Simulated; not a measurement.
# LaHf31O63 at 3 levels of theory: results, times and hardware

The system is a supercell of composition LaHf31O63 with a charge of +1 per cell. A run at the HSE06 level (95 atoms, 1×1×1 k mesh) took 46 s, on one NVIDIA H100 GPU and 4 threads of an AMD EPYC 7R13 (Zen 3). Every run below took under a minute.

Cell: 95 atoms, edges of 10.589, 11.438 and 10.203 Å, angles of 90°, 90° and 62.4°, 11.53 Å³ per atom. Single points with forces, run with an electronic-structure code. Settings: no spin polarisation. Each one ran with one NVIDIA H100 GPU and 4 threads of an AMD EPYC 7R13 (Zen 3).

| Method | Basis | k mesh | Gap (eV) | Largest force (eV/Å) | Wall time |
| --- | --- | --- | --- | --- | --- |
| PBE | PAW (an earlier set), 420 eV | 1×1×1 shifted | 3.41 | 0.031 | 10 s |
| r²SCAN | PAW (an earlier set), 500 eV | 1×1×1 | 3.62 | 0.247 | 11 s |
| HSE06 | PAW (an earlier set), 420 eV | 1×1×1 | 4.69 | 0.315 | 46 s |

No ratio to PBE is drawn for r²SCAN or HSE06, since the runs differ in settings.

Each time is the wall time of a single run on a host shared with other jobs, which makes it rough. Other jobs may have used the GPU too. The program was a development build of December 2026, and later builds may differ in speed. Gaps lie between the cell's highest filled and lowest empty level on the k mesh. The results hold for the settings shown, and need not be converged.
